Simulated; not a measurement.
# NbAl4F3: results and run times by method

The system is a crystal of composition NbAl4F3. A run at the r²SCAN level (8 atoms, 8×8×6 k mesh) finished in 89 s, on 1 thread of an Arm Neoverse V1.

Cell: 8 atoms, space group Cm, edges of 4.977, 4.977 and 5.874 Å, angles of 95.1°, 95.1° and 110.4°, 16.84 Å³ per atom. Single points with forces and stress, computed with an electronic-structure code. Settings: no spin polarisation. Hardware for each run: 1 thread of an Arm Neoverse V1.
- PBE (plane waves to 420 eV with PAW; 6×6×4 mesh): 18 s; no gap, pressure 0.1 GPa, largest force 0.029 eV/Å
- r²SCAN (plane waves to 500 eV with PAW; 8×8×6 mesh): 89 s; no gap, pressure −2.3 GPa, largest force 0.380 eV/Å

No ratio is drawn from the two times, since the runs differ in settings.

The r²SCAN run was launched with `dft run input.yaml --threads 1 --pin off --max-ram 2560MiB --backend cpu --events-out ev --progress --plain --runs-dir out`.

Times are wall-clock times, each measured once on a host shared with other jobs, which makes it rough. The program was a development build of December 2026, and later builds may differ in speed. The results hold for the settings shown, and need not be converged.
